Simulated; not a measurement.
# The cost of calculations on C6Ir

C6Ir has 7 atoms, and is taken here with a charge of −1 and with spin multiplicity 1. A run at the CCSD(T)/def2-SVPD level (155 basis functions) finished in 60 s, on 4 threads of an Arm Neoverse V1, building on an earlier run.

Neighbour distances: Ir–C 1.88 Å, C–C 1.31 to 1.55 Å. Single points, computed with an electronic-structure code. Settings: no search from other starts; core potential; started from an earlier run. Hardware for each run: 4 threads of an Arm Neoverse V1.

| Method | Basis | Energy (hartree) | Correlation energy (hartree) | HOMO–LUMO gap (eV) | Wall time | Notes |
| --- | --- | --- | --- | --- | --- | --- |
| PBE-D4 | def2-TZVPD (265 functions) | −332.60954 | – | 0.65 | 4.2 s | also forces |
| revPBE-D4 | def2-TZVPD (265 functions) | −332.89862 | – | 0.67 | 3.5 s |  |
| r²SCAN-D4 | def2-TZVPD (265 functions) | −332.73293 | – | 0.89 | 6.5 s |  |
| PBE0-D4 | def2-TZVPD (265 functions) | −332.51586 | – | 2.33 | 5.5 s |  |
| r²SCANh-D4 | def2-TZVPD (265 functions) | −332.68048 | – | 1.54 | 8.0 s |  |
| ωB97X-V | def2-TZVPD (265 functions) | −332.65293 | – | 6.01 | 18 s |  |
| MP2 | def2-TZVPD (265 functions) | −331.82257 | −1.44968 | – | 8.5 s | 6 frozen orbitals |
| CCSD(T) | def2-SVPD (155 functions) | −331.39883 | −1.28586 | – | 60 s | 6 frozen orbitals |

No ratio to PBE-D4/def2-TZVPD is drawn for the higher levels, since the runs differ in settings. The highest filled level lies above zero in at least one run, where the extra charge is then held only by the finite basis.

The CCSD(T)/def2-SVPD run was launched with `dft run in.yaml --threads 4 --pin off --events-out ev --progress --plain --max-ram 4787MiB`.

Each time is the wall time of a single run on a shared host, where other jobs can slow it. The program was a development build of December 2026, and later builds may differ in speed. Results belong to these settings; their convergence is not shown here.
